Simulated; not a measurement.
# The cost of calculations on NaSiH2SF

NaSiH2SF has 6 atoms, and is taken here as neutral and with spin multiplicity 1. A run at the r²SCAN-D4/def2-SVP level (75 basis functions) finished in 2.6 s, on 1 thread of an Arm Neoverse V1.

Neighbour distances include: Si–S 2.15 Å, Na–S 2.91 Å, Na–Si 2.85 Å, Si–F 1.62 Å. Single points, computed with an electronic-structure code. Each run used 1 thread of an Arm Neoverse V1.

| Method | Basis | Energy (hartree) | Wall time | Notes |
| --- | --- | --- | --- | --- |
| r²SCAN-D4 | def2-SVP (75 functions) | −950.53236 | 2.6 s | no search from other starts |
| HF | STO-3G (34 functions) | −937.72094 | 0.18 s |  |

No cost ratio is given, since the runs differ in settings.

The r²SCAN-D4/def2-SVP run was launched with `dft run input.yaml --threads 1 --pin off --max-ram 2610MiB --events-out events.jsonl --progress --plain --runs-dir runs`.

Times are wall-clock times, each measured once on a host shared with other jobs, which makes it rough. The times of the program are those of a development build of December 2026. Unless noted, its times include a search for a lower state from other starts. The results hold for the settings shown, and need not be converged.
